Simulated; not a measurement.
How long does CCSD(T) take for CH7AlBN?

CH7AlBN (SMILES [BH2][Al]([CH3])[NH2]) has 11 atoms, and is taken here as neutral and with spin multiplicity 1. A run at the CCSD(T)/def2-TZVPP level (233 basis functions) finished in 3.4 min, on 2 threads of an Intel Xeon Platinum 8375C (Ice Lake).

Neighbour distances include: Al–N 1.78 Å, Al–C 1.96 Å, Al–B 2.13 Å, N–H 1.01 Å. Single points, computed with an electronic-structure code. Hardware for each run: 2 threads of an Intel Xeon Platinum 8375C (Ice Lake).

Method        Basis                       Energy (hartree)  Correlation energy (hartree)  HOMO–LUMO gap (eV)  Dipole (D)  Wall time  Notes
LDA           def2-TZVPP (233 functions)  −362.18849        –                             2.58                –           1.4 s
revPBE-D4     def2-TZVPP (233 functions)  −364.32754        –                             2.82                –           2.1 s
B97M-V        def2-TZVPP (233 functions)  −364.34594        –                             3.23                –           8.5 s
r²SCAN-D4     def2-TZVPP (233 functions)  −364.29844        –                             3.37                0.92        4.3 s      also forces
CAM-B3LYP-D4  def2-TZVPP (233 functions)  −364.34681        –                             7.45                –           3.4 s
HSE06-D4      def2-TZVPP (233 functions)  −364.12236        –                             4.19                –           2.9 s
PBE0-D4       def2-TZVPP (233 functions)  −364.13666        –                             4.97                –           2.7 s
PBE-QIDH      def2-TZVPP (233 functions)  −364.02683        –                             –                   –           5.5 s      8 frozen orbitals
MP2           def2-QZVPP (451 functions)  −363.68112        −0.61118                      –                   –           20 s       8 frozen orbitals
RPA@PBE       def2-TZVPP (233 functions)  −364.02173        −1.00466                      –                   –           7.0 s      8 frozen orbitals
CCSD(T)       def2-TZVPP (233 functions)  −363.69856        −0.64203                      –                   –           3.4 min    8 frozen orbitals

At the same numerical settings on the same kind of machine, PBE-QIDH/def2-TZVPP took about 4.1 times as long as LDA/def2-TZVPP, RPA@PBE/def2-TZVPP about 5.2 times and CCSD(T)/def2-TZVPP about 150 times. No ratio to LDA/def2-TZVPP is drawn for r²SCAN-D4/def2-TZVPP or MP2/def2-QZVPP, since the runs differ in settings.

The CCSD(T)/def2-TZVPP run was launched with:
    dft run in.yaml --threads 2 --pin off --events-out ev --progress --plain --max-ram 4352MiB

Each time is the wall time of a single run on a host shared with other jobs, which makes it rough. The times of the program are those of a development build of December 2026. Unless noted, its times include a search for a lower state from other starts. Results belong to these settings; their convergence is not shown here.
